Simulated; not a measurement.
# What PBE and PBE0 cost for CH3AlCl2O

CH3AlCl2O has 8 atoms, and is taken here with a charge of −1 and with spin multiplicity 2. A run at the PBE0-D4/def2-TZVPD level (239 basis functions) took 9.0 s, on 4 threads of an Arm Neoverse V2, building on an earlier run.

Neighbour distances: Al–Cl 2.08 to 2.09 Å, Al–O 1.68 Å, C–O 1.40 Å, C–H 1.10 to 1.11 Å. Single points, computed with an electronic-structure code. Settings: def2-TZVPD (239 functions); unrestricted; no search from other starts; started from an earlier run. Each run used 4 threads of an Arm Neoverse V2.
- PBE-D4: 4.8 s; energy −1277.59868 hartree
- r²SCAN-D4: 13 s; energy −1278.09184 hartree
- PBE0-D4: 9.0 s; energy −1277.69614 hartree

No ratio to PBE-D4 is drawn for r²SCAN-D4 or PBE0-D4, because of a start from an earlier run. The highest filled level lies above zero in at least one run, where the extra charge is then held only by the finite basis.

The PBE0-D4 run was launched with `dft run in.yaml --threads 4 --pin off --events-out ev --progress --plain --max-ram 3916MiB`.

Each time is the wall time of a single run on a host shared with other jobs, which makes it rough. The times of the program are those of a development build of December 2026. Results belong to these settings; their convergence is not shown here.
